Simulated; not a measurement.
# The cost of calculations on Ge3Si4

Ge3Si4 has 7 atoms, and is taken here as neutral and with spin multiplicity 1. A run at the CCSD(T)/def2-SVP level (168 basis functions) needed 53 s, on 4 threads of an Arm Neoverse V2, building on an earlier run. Every run below took under a minute.

Neighbour distances: Ge–Si 2.30 to 2.44 Å, Si–Si 2.25 to 2.60 Å. Single points, computed with an electronic-structure code. Settings: no search from other starts; started from an earlier run. Hardware for each run: 4 threads of an Arm Neoverse V2.

| Method | Basis | Energy (hartree) | Correlation energy (hartree) | HOMO–LUMO gap (eV) | Dipole (D) | Wall time | Notes |
| --- | --- | --- | --- | --- | --- | --- | --- |
| PBE-D4 | def2-TZVP (292 functions) | −7387.55589 | – | 1.19 | 0.52 | 7.0 s | also forces |
| B97M-V | def2-TZVP (292 functions) | −7387.56049 | – | 1.34 | – | 26 s |  |
| r²SCAN-D4 | def2-TZVP (292 functions) | −7388.90663 | – | 1.35 | – | 15 s |  |
| PBE0-D4 | def2-TZVP (292 functions) | −7387.77808 | – | 2.37 | – | 21 s |  |
| ωB97X-V | def2-TZVP (292 functions) | −7388.18927 | – | 5.65 | – | 40 s |  |
| CCSD(T) | def2-SVP (168 functions) | −7381.66471 | −1.11040 | – | – | 53 s | 47 frozen orbitals |

No ratio to PBE-D4/def2-TZVP is drawn for the higher levels, since the runs differ in settings.

The CCSD(T)/def2-SVP run was launched with `dft run in.yaml --threads 4 --pin off --events-out ev --progress --plain --max-ram 4787MiB`.

Each time is the wall time of a single run on a host shared with other jobs, which makes it rough. The program was a development build of December 2026, and later builds may differ in speed. The results hold for the settings shown, and need not be converged.
